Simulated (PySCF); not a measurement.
# The cost of calculations on C5H4F4S

C5H4F4S (SMILES FC1CSC=C1C(F)(F)F) has 14 atoms, and is taken here as neutral and with spin multiplicity 1. An NMR calculation at the HSE06/pcSseg-1 level (197 basis functions) needed 58 s in PySCF, on 1 thread of an Arm Neoverse V1. Every run below took under a minute.

Neighbour distances: C–S 1.72 to 1.83 Å, C–F 1.34 to 1.38 Å, C–C 1.34 to 1.53 Å, C–H 1.07 to 1.10 Å. NMR calculations, computed with PySCF 2.14.0 (with in-house routines). Settings: pcSseg-1 (197 functions); density fitting. Each one ran with 1 thread of an Arm Neoverse V1.
- HSE06 (also field gradients): 58 s; mean C shielding 74.8 ppm, mean H shielding 26.51 ppm, HOMO–LUMO gap 5.12 eV
- PBE0 (continuum solvent, cyclohexane): 28 s; mean C shielding 75.4 ppm, mean H shielding 26.37 ppm, HOMO–LUMO gap 5.91 eV

No cost ratio is given, since the runs differ in settings.

Each time is the wall time of a single run on a host shared with other jobs, which makes it rough. The results hold for the settings shown, and need not be converged.
